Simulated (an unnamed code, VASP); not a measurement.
# NaAu at 2 levels of theory: results, times and hardware

The system is a crystal of composition NaAu. A relaxation of cell and atoms at the r²SCAN level (2 atoms, 12×12×12 k mesh) took 1.7 min in the unnamed code, on 1 thread of an Arm Neoverse N1.

Starting cell: 2 atoms, space group Pm-3m, edges of 3.656 Å, angles of 90°, 24.43 Å³ per atom. Relaxation of cell and atoms, run with the unnamed code. Settings: plane waves to 500 eV with PAW; a 12×12×12 k mesh; no spin polarisation. r²SCAN took 1.7 min on 1 thread of an Arm Neoverse N1. Result: relaxed volume 20.83 Å³/atom, no gap.

Starting cell: 2 atoms, space group Pm-3m, edges of 3.456 Å, angles of 90°, 20.64 Å³ per atom. Relaxation of cell and atoms, computed with VASP 6.6.1. Settings: plane waves to 500 eV with PAW (Au, Na_pv); a 12×12×12 k mesh; no spin polarisation. PBEsol result: relaxed volume 20.21 Å³/atom, no gap.

The r²SCAN run was launched with `dft run input.yaml --threads 1 --pin off --max-ram 2560MiB --backend cpu --events-out ev --progress --plain --runs-dir out`.

Times are wall-clock times, each measured once on a host shared with other jobs, which makes it rough. The times of the unnamed code are those of a development build of December 2026. The results hold for the settings shown, and need not be converged.
